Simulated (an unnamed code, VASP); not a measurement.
# How long does r²SCAN take for Cd2P3I?

The system is a crystal of composition Cd2P3I. A relaxation of cell and atoms at the r²SCAN+rVV10 level (6 atoms, 6×6×2 k mesh) needed 3.4 min in the unnamed code, on 2 threads of an AMD EPYC 7R13 (Zen 3).

Starting cell: 6 atoms, space group Cm, edges of 3.671, 3.671 and 11.018 Å, angles of 82.2°, 82.2° and 69.3°, 22.84 Å³ per atom. Relaxation of cell and atoms, computed with the unnamed code. Further output: fields on a grid. Settings: plane waves to 500 eV with PAW; a 6×6×2 k mesh; no spin polarisation. r²SCAN+rVV10 took 3.4 min on 2 threads of an AMD EPYC 7R13 (Zen 3). Result: relaxed volume 24.01 Å³/atom, no gap.

Another cell: 12 atoms, edges of 3.601, 7.543 and 11.066 Å, angles of 99.9°, 89.8° and 76.1°, 23.92 Å³ per atom. Single point with forces and stress, computed with VASP 6.6.1. Settings: plane waves to 500 eV with PAW (Cd, I, P); a 6×4×2 k mesh; no spin polarisation; PBEsol. Result: no gap, pressure 0.2 GPa, largest force 0.040 eV/Å.

The r²SCAN+rVV10 run was launched with `dft run input.yaml --threads 2 --pin off --max-ram 20275MiB --backend cpu --events-out ev --progress --plain --runs-dir out`.

Each time is the wall time of a single run on a host shared with other jobs, which makes it rough. The unnamed code was a development build of December 2026, and later builds may differ in speed. The results hold for the settings shown, and need not be converged.
